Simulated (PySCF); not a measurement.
# C4H5F3OSe at 2 levels of theory: results, times and hardware

C4H5F3OSe (SMILES C=C(OC(F)(F)F)[Se]C) has 14 atoms, and is taken here as neutral and with spin multiplicity 1. An NMR calculation at the PBE0/pcSseg-1 level (202 basis functions) finished in 84 s in PySCF, on 1 thread of an AMD EPYC.

Neighbour distances include: C–Se 1.90 to 1.94 Å, C–F 1.32 to 1.33 Å, C–O 1.35 to 1.39 Å, C–C 1.33 Å. TDDFT calculation with polarisability, run with PySCF 2.14.0 (with in-house routines). Settings: def2-SVPD (253 functions); density fitting; continuum solvent, tetrahydrofuran. CAM-B3LYP (6 singlets) took 2.7 min on 1 thread of an AMD EPYC. Result: lowest singlet excitation 4.83 eV, HOMO–LUMO gap 8.28 eV.

The geometry is the same as above. NMR calculation, run with PySCF 2.14.0 (with in-house routines). Settings: pcSseg-1 (202 functions); density fitting; continuum solvent, tetrahydrofuran. PBE0 took 84 s on 1 thread of an AMD EPYC. Result: mean C shielding 79.4 ppm, mean H shielding 27.59 ppm, HOMO–LUMO gap 6.10 eV.

Times are wall-clock times, each measured once on a shared host, where other jobs can slow it. Results belong to these settings; their convergence is not shown here.
